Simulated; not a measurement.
# CH6Al2O at 2 levels of theory: results, times and hardware

CH6Al2O (SMILES [AlH2][O+]1[CH2][AlH2-]1) has 10 atoms, and is taken here as neutral and with spin multiplicity 1. A run at the r²SCAN-D4/def2-SVP level (94 basis functions) finished in 1.5 s, on 2 threads of an Arm Neoverse V2. Every run below took under ten seconds.

Neighbour distances include: Al–O 1.71 to 1.84 Å, Al–C 2.00 Å, C–O 1.57 Å, Al–H 1.53 to 1.54 Å. Single points, computed with an electronic-structure code. Each one ran with 2 threads of an Arm Neoverse V2.
- r²SCAN-D4 (def2-SVP, 94 functions; no search from other starts): 1.5 s; energy −601.43086 hartree
- HF (STO-3G, 34 functions): 0.12 s; energy −592.79893 hartree

No cost ratio is given, since the runs differ in settings.

The r²SCAN-D4/def2-SVP run was launched with `dft run input.yaml --threads 2 --pin off --max-ram 4350MiB --events-out events.jsonl --progress --plain --runs-dir runs`.

Each time is the wall time of a single run on a shared host, where other jobs can slow it. The program was a development build of December 2026, and later builds may differ in speed. Unless noted, its times include a search for a lower state from other starts. Results belong to these settings; their convergence is not shown here.
